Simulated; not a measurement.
# CH9HfN3: results and run times by method

CH9HfN3 (SMILES [CH3][Hf]([NH2])([NH2])[NH2]) has 14 atoms, and is taken here as neutral and with spin multiplicity 3, which need not be its ground state. A run at the PBE0/def2-SVPD level (187 basis functions) finished in 91 s, on 2 threads of an Arm Neoverse V2. Every run below took under five minutes.

Neighbour distances: Hf–N 2.04 Å, Hf–C 2.24 Å, N–H 1.02 Å, C–H 1.11 Å. Single point, run with an electronic-structure code. Settings: def2-SVPD (187 functions); unrestricted; core potential. PBE0 took 91 s on 2 threads of an Arm Neoverse V2. Result: energy −255.32189 hartree.

Another geometry was used too. Neighbour distances: Hf–N 2.05 to 2.06 Å, Hf–C 2.25 Å, N–H 1.02 Å, C–H 1.10 Å. Single point, computed with an electronic-structure code. Settings: def2-SVP (133 functions); unrestricted; no search from other starts; core potential. r²SCAN-D4 took 7.8 s on 2 threads of an Arm Neoverse V2. Result: energy −255.47858 hartree.

The PBE0/def2-SVPD run was launched with `dft run input.yaml --threads 2 --pin off --max-ram 6090MiB --events-out events.jsonl --progress --plain --runs-dir runs`.

Each time is the wall time of a single run on a host shared with other jobs, which makes it rough. The program was a development build of December 2026, and later builds may differ in speed. Unless noted, its times include a search for a lower state from other starts. Results belong to these settings; their convergence is not shown here.
